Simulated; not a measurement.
# How long does PBE0 take for CHLiN?

CHLiN (SMILES [Li][N+]#C) has 4 atoms, and is taken here with a charge of +1 and with spin multiplicity 3, which need not be its ground state. A run at the PBE0/def2-TZVPD level (100 basis functions) took 14 s, on 1 thread of an Intel Xeon at 2.5 GHz (Skylake/Cascade Lake). Every run below took under a minute.

Neighbour distances: C–N 1.16 Å, Li–N 1.92 Å, C–H 1.09 Å. Single point, computed with an electronic-structure code. Settings: def2-TZVPD (100 functions); unrestricted. PBE0 took 14 s on 1 thread of an Intel Xeon at 2.5 GHz (Skylake/Cascade Lake). Result: energy −100.43163 hartree.

Another geometry was used too. Neighbour distances: C–N 1.14 Å, Li–N 1.92 Å, C–H 1.07 Å. Single point, run with an electronic-structure code. Settings: def2-SVP (42 functions); unrestricted; no search from other starts. r²SCAN-D4 took 20 s on 1 thread of an Intel Xeon at 2.5 GHz (Skylake/Cascade Lake). Result: energy −100.37783 hartree.

The PBE0/def2-TZVPD run was launched with `dft run input.yaml --threads 1 --pin off --max-ram 2610MiB --events-out events.jsonl --progress --plain --runs-dir runs`.

Each time is the wall time of a single run on a host shared with other jobs, which makes it rough. The times of the program are those of a development build of December 2026. Unless noted, its times include a search for a lower state from other starts. The results hold for the settings shown, and need not be converged.
